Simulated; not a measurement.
Timings for AlNH3OF: r²SCAN, CCSD(T) and more

AlNH3OF (SMILES N[O][AlH][F]) has 7 atoms, and is taken here as neutral and with spin multiplicity 1. A run at the CCSD(T)/def2-TZVP level (148 basis functions) took 12 s, on 1 thread of an AMD EPYC 9R45 (Zen 5). Every run below took under a minute.

Neighbour distances include: Al–F 1.65 Å, Al–O 1.64 Å, N–O 1.42 Å, Al–H 1.49 Å. Single points, run with an electronic-structure code. Hardware for each run: 1 thread of an AMD EPYC 9R45 (Zen 5).

Method     Basis                    Energy (hartree)  HOMO–LUMO gap (eV)  Wall time  Notes
r²SCAN-D4  def2-SVP (75 functions)  −473.69201        4.92                0.62 s     no search from other starts
HF         STO-3G (27 functions)    −466.37046        –                   0.08 s

No cost ratio is given, since the runs differ in settings.

Another geometry was used too. Neighbour distances include: Al–F 1.66 Å, Al–O 1.71 Å, N–O 1.42 Å, Al–H 1.57 Å. Single point, computed with an electronic-structure code. Settings: def2-TZVP (148 functions). CCSD(T) (8 frozen orbitals) took 12 s on 1 thread of an AMD EPYC 9R45 (Zen 5). Result: energy −473.39615 hartree, correlation energy −0.81388 hartree.

The CCSD(T)/def2-TZVP run was launched with:
    dft run input.yaml --threads 1 --pin off --max-ram 2610MiB --events-out events.jsonl --progress --plain --runs-dir runs

Each time is the wall time of a single run on a shared host, where other jobs can slow it. The times of the program are those of a development build of December 2026. Unless noted, its times include a search for a lower state from other starts. Results belong to these settings; their convergence is not shown here.
